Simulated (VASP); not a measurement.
# What PBE and r²SCAN cost for NaSrRuGaSiHO2

The system is an interface cell of composition NaSrRuGaSiHO2. A run at the r²SCAN level (8 atoms, 5×4×3 shifted k mesh) needed 8.2 min in VASP, with 1 MPI rank on an Intel Xeon.

Cell: 8 atoms, edges of 3.564, 5.359 and 6.739 Å, angles of 89.8°, 89.4° and 91.8°. Single point with forces and stress, computed with VASP 6.6.1. Settings: plane waves to 520 eV with PAW (Ga_d, H, Na_pv, O, Ru_pv, Si, Sr_sv); a 4×3×2 k mesh; no spin polarisation. PBE took 48 s with 1 MPI rank on an Intel Xeon Platinum 8559C (Emerald Rapids). Result: no gap, largest force 6.224 eV/Å.

The forces show that the atoms are well away from equilibrium.

Another structure of this composition: 8 atoms, edges of 3.559, 5.352 and 6.730 Å, angles of 89.8°, 89.4° and 91.8°. Single point with forces and stress, run with VASP 6.6.1. Settings: plane waves to 580 eV with PAW (Ga_d, H, Na_pv, O, Ru_pv, Si, Sr_sv); a 5×4×3 shifted k mesh; no spin polarisation. r²SCAN took 8.2 min with 1 MPI rank on an Intel Xeon. Result: no gap, largest force 8.071 eV/Å.

The forces show that the atoms are well away from equilibrium. The time of r²SCAN includes a first step with PBE, which took 2.9 min.

Each step of the r²SCAN run was launched with `mpirun -np 1 vasp_std > vasp.out`.

Times are wall-clock times, each measured once on a shared host, where other jobs can slow it. The 4×3×2 mesh is coarse, and a denser one would cost more. The results hold for the settings shown, and need not be converged.
